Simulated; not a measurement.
# NaLiF at 2 levels of theory: results, times and hardware

NaLiF has 3 atoms, and is taken here as neutral and with spin multiplicity 2. A run at the PBE0-D4/def2-SVPD level (53 basis functions) needed 3.6 s, on 1 thread of an Intel Xeon Platinum 8488C (Sapphire Rapids). Every run below took under ten seconds.

Neighbour distances: Na–F 1.85 Å, Na–Li 3.47 Å, Li–F 2.15 Å. Single points with forces, computed with an electronic-structure code. Settings: unrestricted.

| Method | Basis | Energy (hartree) | Dipole (D) | Wall time | Hardware |
| --- | --- | --- | --- | --- | --- |
| HF | def2-TZVPD (92 functions) | −268.84359 | 6.25 | 0.60 s | 1 thread, AMD EPYC 9R45 (Zen 5) |
| PBE0-D4 | def2-SVPD (53 functions) | −269.35802 | 2.66 | 3.6 s | 1 thread, Intel Xeon Platinum 8488C (Sapphire Rapids) |

No cost ratio is given, since the runs differ in hardware and settings.

The PBE0-D4/def2-SVPD run was launched with `dft run input.yaml --threads 1 --pin off --max-ram 2560MiB --backend cpu --events-out ev --progress --plain --runs-dir out`.

Times are wall-clock times, each measured once on a host shared with other jobs, which makes it rough. The times of the program are those of a development build of December 2026. Unless noted, its times include a search for a lower state from other starts. Results belong to these settings; their convergence is not shown here.
